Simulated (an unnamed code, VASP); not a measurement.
# Timings for HfGeTe: PBE and more

The system is a crystal of composition HfGeTe.

Starting cell: 6 atoms, space group P4/nmm, edges of 3.870, 3.870 and 8.500 Å, angles of 90°, 21.22 Å³ per atom. Relaxations of cell and atoms, run with the unnamed code. Settings: an 8×8×4 k mesh; no spin polarisation. Each run used 2 threads of an Intel Xeon Platinum 8259CL (Cascade Lake).

| Method | Basis | Relaxed volume (Å³/atom) | Gap (eV) | Wall time |
| --- | --- | --- | --- | --- |
| PBE | PAW (an earlier set), 420 eV | 21.68 | none | 2.2 min |
| PBEsol | PAW (an earlier set), 420 eV | 20.73 | none | 2.2 min |
| r²SCAN | PAW (an earlier set), 500 eV | 23.81 | none | 11 min |

No ratio to PBE is drawn for r²SCAN, since the runs differ in settings.

Another cell: 6 atoms, space group P4/nmm, edges of 3.863, 3.863 and 8.484 Å, angles of 90°, 21.10 Å³ per atom. Single point with forces and stress, run with VASP 6.6.1. Settings: plane waves to 410 eV with PAW (Ge_d, Hf_pv, Te); a 3×3×2 k mesh; no spin polarisation; HSE06 with 1 MPI rank on an Intel Xeon Platinum 8375C (Ice Lake). Result: gap 0.36 eV, pressure 1.0 GPa, largest force 0.672 eV/Å.

The forces show that the atoms are well away from equilibrium.

Each step of the HSE06 run was launched with `mpirun -np 1 vasp_std > vasp.out`.

Each time is the wall time of a single run on a shared host, where other jobs can slow it. The times of the unnamed code are those of a development build of December 2026. Gaps are read on the k mesh, which can miss the band edges. Results belong to these settings; their convergence is not shown here.
